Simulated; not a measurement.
# CH6NOS: results and run times by method

CH6NOS (SMILES [NH3+]C[SH]=O) has 10 atoms, and is taken here with a charge of +1 and with spin multiplicity 1. A run at the r²SCAN-D4/def2-SVP level (90 basis functions) took 1.5 s, on 1 thread of an Intel Xeon Platinum 8488C (Sapphire Rapids). Every run below took under ten seconds.

Neighbour distances include: S–O 1.50 Å, C–S 1.95 Å, C–N 1.44 Å, S–H 1.40 Å. Single points, run with an electronic-structure code. Hardware for each run: 1 thread of an Intel Xeon Platinum 8488C (Sapphire Rapids).

| Method | Basis | Energy (hartree) | Wall time | Notes |
| --- | --- | --- | --- | --- |
| r²SCAN-D4 | def2-SVP (90 functions) | −569.18929 | 1.5 s | no search from other starts |
| HF | STO-3G (30 functions) | −561.35112 | 0.16 s |  |

No cost ratio is given, since the runs differ in settings.

The r²SCAN-D4/def2-SVP run was launched with `dft run input.yaml --threads 1 --pin off --max-ram 2610MiB --events-out events.jsonl --progress --plain --runs-dir runs`.

Times are wall-clock times, each measured once on a host shared with other jobs, which makes it rough. The program was a development build of December 2026, and later builds may differ in speed. Unless noted, its times include a search for a lower state from other starts. Results belong to these settings; their convergence is not shown here.
